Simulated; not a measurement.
# What r²SCAN and PBE0 cost for CHBrSi

CHBrSi (SMILES [SiH]#CBr) has 4 atoms, and is taken here as neutral and with spin multiplicity 1. A geometry optimisation at the PBE0-D4/def2-TZVP level (122 basis functions) finished in 80 s, on 2 threads of an Intel Xeon Platinum 8259CL (Cascade Lake). Every run below took under five minutes.

Neighbour distances: C–Br 1.96 Å, Si–C 1.72 Å, Si–H 1.46 Å. Single points, computed with an electronic-structure code. Each one ran with 2 threads of an Arm Neoverse N1.

| Method | Basis | Energy (hartree) | Wall time | Notes |
| --- | --- | --- | --- | --- |
| r²SCAN-D4 | def2-SVP (69 functions) | −2901.66878 | 1.5 s | no search from other starts |
| HF | STO-3G (33 functions) | −2867.98119 | 0.22 s |  |

No ratio is drawn from the two times, since the runs differ in settings.

Neighbour distances at the start: C–Br 1.96 Å, Si–C 1.72 Å, Si–H 1.46 Å. Geometry optimisation, run with an electronic-structure code. Settings: def2-TZVP (122 functions). PBE0-D4 took 80 s on 2 threads of an Intel Xeon Platinum 8259CL (Cascade Lake). Result: energy −2901.82414 hartree, dipole 0.73 D.

The PBE0-D4/def2-TZVP run was launched with `dft run in.yaml --threads 2 --pin off --events-out ev --progress --plain --max-ram 4352MiB`.

Times are wall-clock times, each measured once on a host shared with other jobs, which makes it rough. The program was a development build of December 2026, and later builds may differ in speed. Unless noted, its times include a search for a lower state from other starts. The results hold for the settings shown, and need not be converged.
